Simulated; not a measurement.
The cost of calculations on Zn12SeS11

The system is an interface cell of composition Zn12SeS11. A run at the HSE06 level (24 atoms, 4×3×1 k mesh) needed 12 s, on one NVIDIA GB200 GPU and 8 threads of an Arm Neoverse V2. Every run below took under a minute.

Cell: 24 atoms, edges of 3.983, 5.633 and 22.143 Å, angles of 90°. Single point with forces, populations and analysis of states, run with an electronic-structure code. Settings: plane waves to 420 eV with PAW; a 4×3×1 k mesh; no spin polarisation. HSE06 took 12 s on one NVIDIA GB200 GPU and 8 threads of an Arm Neoverse V2. Result: gap 2.70 eV, largest force 0.033 eV/Å.

Another structure of this composition, at the start: 24 atoms, edges of 3.983, 5.633 and 22.014 Å, angles of 90°. Relaxation of the atoms and part of the cell, run with an electronic-structure code. Further output: populations. Settings: plane waves to 420 eV with PAW; a 6×4×1 k mesh; no spin polarisation. PBEsol took 6.5 s on one NVIDIA GB200 GPU and 8 threads of an Arm Neoverse V2. Result: gap 1.40 eV.

The HSE06 run was launched with:
    dft run in.yaml --threads 8 --pin off --max-ram 118750MiB --runs-dir r --events-out ev --progress --plain --backend cuda --devices 0, --max-vram 170GiB

Times are wall-clock times, each measured once on a host shared with other jobs, which makes it rough. Other jobs may have used the GPU too. The times of the program are those of a development build of December 2026. Gaps lie between the cell's highest filled and lowest empty level on the k mesh. Results belong to these settings; their convergence is not shown here.
